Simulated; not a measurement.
C2H7ClSSi at 8 levels of theory: results, times and hardware

C2H7ClSSi (SMILES CCS[SiH2]Cl) has 12 atoms, and is taken here as neutral and with spin multiplicity 1. A run at the CCSD(T)/def2-TZVPP level (286 basis functions) needed 4.1 min, on 4 threads of an Arm Neoverse V2. Every run below took under five minutes.

Neighbour distances include: Si–Cl 2.06 Å, Si–S 2.11 Å, C–S 1.83 Å, C–C 1.51 Å. Single points, run with an electronic-structure code. Hardware for each run: 4 threads of an Arm Neoverse V2.

Method     Basis                       Energy (hartree)  Correlation energy (hartree)  HOMO–LUMO gap (eV)  Dipole (D)  Wall time  Notes
PBE-D4     def2-TZVPP (286 functions)  −1227.83842       –                             5.02                1.70        3.1 s      also forces
r²SCAN-D4  def2-TZVPP (286 functions)  −1228.32390       –                             5.59                1.77        6.5 s      also forces
B3LYP-D4   def2-TZVPP (286 functions)  −1228.53124       –                             6.69                1.70        7.0 s      also forces
PBE0-D4    def2-TZVPP (286 functions)  −1227.95371       –                             7.14                –           4.3 s
ωB97X-V    def2-TZVPP (286 functions)  −1228.26058       –                             11.59               –           10 s
B2PLYP     def2-TZVPP (286 functions)  −1227.99735       –                             –                   –           7.5 s      17 frozen orbitals
MP2        def2-QZVPP (534 functions)  −1226.86842       −0.90992                      –                   –           36 s       17 frozen orbitals
CCSD(T)    def2-TZVPP (286 functions)  −1226.86940       −0.94775                      –                   –           4.1 min    17 frozen orbitals

With matching settings and hardware, r²SCAN-D4/def2-TZVPP took about 2.1 times as long as PBE-D4/def2-TZVPP, and B3LYP-D4/def2-TZVPP about 2.3 times. No ratio to PBE-D4/def2-TZVPP is drawn for the other higher levels, since the runs differ in settings.

The CCSD(T)/def2-TZVPP run was launched with:
    dft run in.yaml --threads 4 --pin off --events-out ev --progress --plain --max-ram 10444MiB

Each time is the wall time of a single run on a host shared with other jobs, which makes it rough. The times of the program are those of a development build of December 2026. Unless noted, its times include a search for a lower state from other starts. The results hold for the settings shown, and need not be converged.
